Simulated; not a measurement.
What PBE and CCSD(T) cost for BHO

BHO has 3 atoms, and is taken here as neutral and with spin multiplicity 5, which need not be its ground state. A run at the CCSD(T)/def2-QZVPP level (144 basis functions) needed 11 s, on 4 threads of an Arm Neoverse V1. Every run below took under a minute.

Neighbour distances: B–O 1.34 Å, B–H 1.22 Å. Single points, run with an electronic-structure code.

Method    Basis                       Energy (hartree)  Correlation energy (hartree)  Wall time  Hardware                                            Notes
PBE       6-31G (20 functions)        −100.14792        –                             0.52 s     1 thread, AMD EPYC 7R13 (Zen 3)                     unrestricted
r²SCAN    6-31G (20 functions)        −100.22456        –                             0.74 s     1 thread, AMD EPYC 7R13 (Zen 3)                     unrestricted
HF        6-31G (20 functions)        −99.79470         –                             0.12 s     1 thread, AMD EPYC 7R13 (Zen 3)                     unrestricted
B3LYP     6-31G (20 functions)        −100.26968        –                             0.95 s     1 thread, AMD EPYC 7R13 (Zen 3)                     unrestricted
PBE0      6-31G (20 functions)        −100.15471        –                             0.46 s     1 thread, AMD EPYC 7R13 (Zen 3)                     unrestricted
ωB97M-V   6-31G (20 functions)        −100.21531        –                             1.7 s      1 thread, AMD EPYC 7R13 (Zen 3)                     unrestricted
B2PLYP    6-31G (20 functions)        −100.14214        –                             0.82 s     1 thread, AMD EPYC 7R13 (Zen 3)                     2 frozen orbitals; unrestricted
RPA@PBE   6-31G (20 functions)        −99.99497         −0.22037                      0.82 s     1 thread, AMD EPYC 7R13 (Zen 3)                     2 frozen orbitals; unrestricted
CCSD(T)   6-31G (20 functions)        −99.91254         −0.11785                      0.70 s     1 thread, AMD EPYC 7R13 (Zen 3)                     2 frozen orbitals; unrestricted
CCSD(T)   def2-QZVPP (144 functions)  −100.15876        −0.28185                      11 s       4 threads, Arm Neoverse V1                          2 frozen orbitals; unrestricted
CCSDT(Q)  6-31G (20 functions)        −99.91347         −0.11877                      2.4 s      1 thread, AMD EPYC 7R13 (Zen 3)                     2 frozen orbitals; unrestricted
CCSDTQ    6-31G (20 functions)        −99.91350         −0.11880                      17 s       1 × NVIDIA H100 + 2 threads, AMD EPYC 7R13 (Zen 3)  2 frozen orbitals; unrestricted
full CI   6-31G (20 functions)        −99.91347         –                             5.5 s      1 × NVIDIA H100 + 2 threads, AMD EPYC 7R13 (Zen 3)  2 frozen orbitals; restricted open-shell

No ratio to PBE/6-31G is drawn for the higher levels, because of different hardware or settings or searches for a lower state. CCSDTQ/6-31G lies 0.96 millihartree below CCSD(T)/6-31G. The T1 diagnostic reaches 0.074, so coupled cluster is less dependable here than usual. A busy host probably lengthened the run of full CI/6-31G.

The CCSD(T)/def2-QZVPP run was launched with:
    dft run in.yaml --threads 4 --pin off --events-out ev --progress --plain --max-ram 9574MiB

Times are wall-clock times, each measured once on a host shared with other jobs, which makes it rough. Other jobs may have used the GPU too. The program was a development build of December 2026, and later builds may differ in speed. Unless noted, its times include a search for a lower state from other starts. The results hold for the settings shown, and need not be converged.
